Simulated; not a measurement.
# How long does r²SCAN take for Sc2Hf6O15?

The system is a periodic cell of composition Sc2Hf6O15. A relaxation of cell and atoms at the r²SCAN level (23 atoms, 2×4×4 k mesh) finished in 5.2 min, on 8 threads of an Intel Xeon Platinum 8175M (Skylake). Every run below took under ten minutes.

Starting cell: 23 atoms, space group P2, edges of 10.064, 5.032 and 5.172 Å, angles of 90°, 11.39 Å³ per atom. Relaxations of cell and atoms, computed with an electronic-structure code. Settings: a 2×4×4 k mesh; no spin polarisation.
- PBE (plane waves to 420 eV with PAW (an earlier set)): 2.1 min on 8 threads of an AMD EPYC 7R43 (Zen 3); relaxed volume 11.71 Å³/atom, gap 3.28 eV
- PBEsol (plane waves to 420 eV with PAW (an earlier set)): 2.1 min on 8 threads of an AMD EPYC 7R43 (Zen 3); relaxed volume 11.27 Å³/atom, gap 3.21 eV
- r²SCAN (plane waves to 500 eV with PAW (an earlier set)): 5.2 min on 8 threads of an Intel Xeon Platinum 8175M (Skylake); relaxed volume 11.41 Å³/atom, gap 3.72 eV

No ratio to PBE is drawn for r²SCAN, since the runs differ in hardware and settings.

The r²SCAN run was launched with `dft run input.yaml --threads 8 --pin off --max-ram 24576MiB --backend cpu --events-out ev --progress --plain --runs-dir out`.

Times are wall-clock times, each measured once on a shared host, where other jobs can slow it. The program was a development build of December 2026, and later builds may differ in speed. Gaps are read on the k mesh, which can miss the band edges. The results hold for the settings shown, and need not be converged.
